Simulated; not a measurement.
How long does ωB97 take for GaSi2H4OF?

GaSi2H4OF has 9 atoms, and is taken here with a charge of −1 and with spin multiplicity 2. A run at the ωB97/ANO-RCC-VTZP level (227 basis functions) finished in 93 s, on 4 threads of an Arm Neoverse V1. Every run below took under five minutes.

Neighbour distances include: Ga–Si 2.15 to 2.29 Å, Si–Si 2.08 Å, Si–F 1.48 Å, Si–O 1.52 Å. The geometry need not be a minimum. Single point with forces, run with an electronic-structure code. Settings: ANO-RCC-VTZP (227 functions); restricted open-shell. ωB97 took 93 s on 4 threads of an Arm Neoverse V1. Result: energy −2701.93810 hartree.

Another geometry was used too. Neighbour distances include: Ga–Si 2.40 to 2.45 Å, Si–Si 2.21 Å, Si–F 1.54 Å, Si–O 1.84 Å. The geometry need not be a minimum. Single point with forces, computed with an electronic-structure code. Settings: def2-TZVPP (250 functions); unrestricted. B97M-V took 34 s on 4 threads of an Arm Neoverse V1. Result: energy −2680.85374 hartree.

The ωB97/ANO-RCC-VTZP run was launched with:
    dft run in.yaml --threads 4 --pin off --events-out ev --progress --plain --max-ram 10444MiB

Each time is the wall time of a single run on a host shared with other jobs, which makes it rough. The program was a development build of December 2026, and later builds may differ in speed. Unless noted, its times include a search for a lower state from other starts. The results hold for the settings shown, and need not be converged.
